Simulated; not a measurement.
# Timings for Ca2S: PBE, PBE0 and more

Ca2S has 3 atoms, and is taken here as neutral and with spin multiplicity 1. A run at the PBE0-D4/def2-TZVP level (109 basis functions) finished in 1.5 s, on 4 threads of an Intel Xeon at 2.6 GHz.

Neighbour distances: Ca–S 2.45 Å. Single points, run with an electronic-structure code. Settings: def2-TZVP (109 functions). Each one ran with 4 threads of an Intel Xeon at 2.6 GHz.

| Method | Energy (hartree) | HOMO–LUMO gap (eV) | Wall time | Notes |
| --- | --- | --- | --- | --- |
| PBE-D4 | −1752.81829 | 0.26 | 0.70 s | no search from other starts; started from an earlier run |
| r²SCAN-D4 | −1753.31510 | 0.24 | 1.6 s | no search from other starts; started from an earlier run |
| PBE0-D4 | −1752.92838 | 0.83 | 1.5 s |  |

No ratio to PBE-D4 is drawn for r²SCAN-D4 or PBE0-D4, because of different settings or a start from an earlier run.

The PBE0-D4 run was launched with `dft run in.yaml --threads 4 --pin off --events-out ev --progress --plain --max-ram 3916MiB`.

Times are wall-clock times, each measured once on a host shared with other jobs, which makes it rough. The program was a development build of December 2026, and later builds may differ in speed. Unless noted, its times include a search for a lower state from other starts. The results hold for the settings shown, and need not be converged.
